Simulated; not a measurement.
# The cost of calculations on Li5Al5

Li5Al5 has 10 atoms, and is taken here with a charge of +1 and with spin multiplicity 2. A run at the CCSD(T)/def2-SVP level (135 basis functions) took 36 s, on 4 threads of an Arm Neoverse V2, building on an earlier run. Every run below took under a minute.

Neighbour distances: Al–Al 2.56 to 2.76 Å, Li–Al 2.74 to 2.88 Å. Single points, run with an electronic-structure code. Settings: unrestricted; no search from other starts. Each one ran with 4 threads of an Arm Neoverse V2.

| Method | Basis | Energy (hartree) | Correlation energy (hartree) | Wall time | Notes |
| --- | --- | --- | --- | --- | --- |
| LDA | def2-TZVP (255 functions) | −1243.86754 | – | 4.2 s | started from an earlier run |
| PBE-D4 | def2-TZVP (255 functions) | −1248.98244 | – | 9.0 s | started from an earlier run; also forces |
| r²SCAN-D4 | def2-TZVP (255 functions) | −1249.59228 | – | 24 s | started from an earlier run |
| HF | STO-3G (70 functions) | −1231.86638 | – | 0.80 s |  |
| PBE0-D4 | def2-TZVP (255 functions) | −1249.09692 | – | 21 s | started from an earlier run |
| PBE-QIDH | def2-TZVP (255 functions) | −1248.65113 | – | 33 s | 25 frozen orbitals; started from an earlier run |
| MP2 | def2-TZVP (255 functions) | −1247.35987 | −0.62988 | 13 s | 25 frozen orbitals; started from an earlier run |
| CCSD(T) | def2-SVP (135 functions) | −1246.75675 | −0.47550 | 36 s | 25 frozen orbitals; started from an earlier run |

No ratio to PBE-D4/def2-TZVP is drawn for the higher levels, since the runs differ in settings. ⟨S²⟩ of the unrestricted determinant reaches 1.61, against 0.75 for a pure spin state. The T1 diagnostic reaches 0.066, so coupled cluster is less dependable here than usual.

The CCSD(T)/def2-SVP run was launched with `dft run in.yaml --threads 4 --pin off --events-out ev --progress --plain --max-ram 4787MiB`.

Times are wall-clock times, each measured once on a shared host, where other jobs can slow it. The program was a development build of December 2026, and later builds may differ in speed. The results hold for the settings shown, and need not be converged.
